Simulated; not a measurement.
# MgAu3 at 2 levels of theory: results, times and hardware

The system is a crystal of composition MgAu3. A relaxation of cell and atoms at the r²SCAN level (8 atoms, 9×9×8 k mesh) finished in 6.2 min, on 1 thread of an Arm Neoverse V2. Every run below took under ten minutes.

Starting cell: 8 atoms, space group P6_3/mmc, edges of 5.896, 5.896 and 4.746 Å, angles of 90°, 90° and 120°, 17.86 Å³ per atom. Relaxations of cell and atoms, computed with an electronic-structure code. Settings: no spin polarisation. Hardware for each run: 1 thread of an Arm Neoverse V2.

| Method | Basis | k mesh | Relaxed volume (Å³/atom) | Gap (eV) | Wall time |
| --- | --- | --- | --- | --- | --- |
| PBE-D3(BJ) | PAW, 420 eV | 6×6×8 | 17.01 | none | 2.3 min |
| r²SCAN | PAW, 500 eV | 9×9×8 | 17.30 | none | 6.2 min |

No cost ratio is given, since the runs differ in settings.

The r²SCAN run was launched with `dft run input.yaml --threads 1 --pin off --max-ram 2560MiB --backend cpu --events-out ev --progress --plain --runs-dir out`.

Times are wall-clock times, each measured once on a shared host, where other jobs can slow it. The times of the program are those of a development build of December 2026. Results belong to these settings; their convergence is not shown here.
